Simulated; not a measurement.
# Timings for W18NSe35: PBE, HSE06 and more

The system is a supercell of composition W18NSe35 with a charge of −1 per cell. A run at the HSE06 level (54 atoms, 1×1×1 shifted k mesh) took 35 s, on one NVIDIA H100 GPU and 2 threads of an AMD EPYC 7R13 (Zen 3), building on an earlier run.

Cell: 54 atoms, edges of 9.750, 9.750 and 12.826 Å, angles of 90°, 90° and 120°, 19.55 Å³ per atom. Single points with forces, computed with an electronic-structure code. Settings: a 1×1×1 shifted k mesh; no spin polarisation. Each run used one NVIDIA H100 GPU and 2 threads of an AMD EPYC 7R13 (Zen 3).
- PBE (plane waves to 550 eV with PAW (an earlier set)): 8.1 s; gap 1.08 eV, largest force 0.008 eV/Å
- r²SCAN (plane waves to 500 eV with PAW (an earlier set)): 6.8 s; gap 1.21 eV, largest force 0.401 eV/Å
- HSE06 (plane waves to 420 eV with PAW (an earlier set); started from an earlier run; also populations and analysis of states): 35 s; gap 1.63 eV, largest force 0.634 eV/Å

No ratio to PBE is drawn for r²SCAN or HSE06, since the runs differ in settings.

Times are wall-clock times, each measured once on a shared host, where other jobs can slow it. Other jobs may have used the GPU too. The program was a development build of December 2026, and later builds may differ in speed. Gaps lie between the cell's highest filled and lowest empty level on the k mesh. The 1×1×1 mesh is coarse, and a denser one would cost more. Results belong to these settings; their convergence is not shown here.
